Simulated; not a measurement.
# CH2AlPSn: results and run times by method

CH2AlPSn has 6 atoms, and is taken here as neutral and with spin multiplicity 1. A run at the r²SCAN-D4/def2-SVP level (86 basis functions) took 2.6 s, on 1 thread of an Arm Neoverse V2.

Neighbour distances include: Sn–P 2.50 Å, Al–Sn 2.62 Å, C–P 1.72 Å, Al–C 1.99 Å. Single points, computed with an electronic-structure code. Hardware for each run: 1 thread of an Arm Neoverse V2.
- r²SCAN-D4 (def2-SVP, 86 functions; no search from other starts; core potential): 2.6 s; energy −837.14722 hartree
- HF (STO-3G, 52 functions): 0.84 s; energy −6577.68831 hartree

No cost ratio is given, since the runs differ in settings.

The r²SCAN-D4/def2-SVP run was launched with `dft run input.yaml --threads 1 --pin off --max-ram 2610MiB --events-out events.jsonl --progress --plain --runs-dir runs`.

Each time is the wall time of a single run on a host shared with other jobs, which makes it rough. The times of the program are those of a development build of December 2026. Unless noted, its times include a search for a lower state from other starts. Results belong to these settings; their convergence is not shown here.
